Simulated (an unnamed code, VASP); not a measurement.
The cost of calculations on CsTlO2

The system is a crystal of composition CsTlO2. A relaxation of cell and atoms at the r²SCAN+rVV10 level (8 atoms, 6×6×6 k mesh) needed 40 s in the unnamed code, on 4 threads of an Arm Neoverse V1.

Starting cell: 8 atoms, space group I4/mcm, edges of 6.045 Å, angles of 106.8°, 106.8° and 115°, 21.11 Å³ per atom. Relaxation of cell and atoms, run with the unnamed code. Settings: plane waves to 500 eV with PAW; a 6×6×6 k mesh; no spin polarisation. r²SCAN+rVV10 took 40 s on 4 threads of an Arm Neoverse V1. Result: relaxed volume 20.92 Å³/atom, gap 1.33 eV.

The cell is the same as at the start above. Single point with forces and stress, computed with VASP 6.6.1. Settings: plane waves to 600 eV with PAW (Cs_sv, O, Tl_d); a 6×6×6 k mesh; no spin polarisation; PBEsol. Result: gap 1.03 eV, pressure 0.2 GPa, largest force 0.033 eV/Å.

The r²SCAN+rVV10 run was launched with:
    dft run input.yaml --threads 4 --pin off --max-ram 4608MiB --backend cpu --events-out ev --progress --plain --runs-dir out

Each time is the wall time of a single run on a shared host, where other jobs can slow it. The times of the unnamed code are those of a development build of December 2026. Gaps are read on the k mesh, which can miss the band edges. Results belong to these settings; their convergence is not shown here.
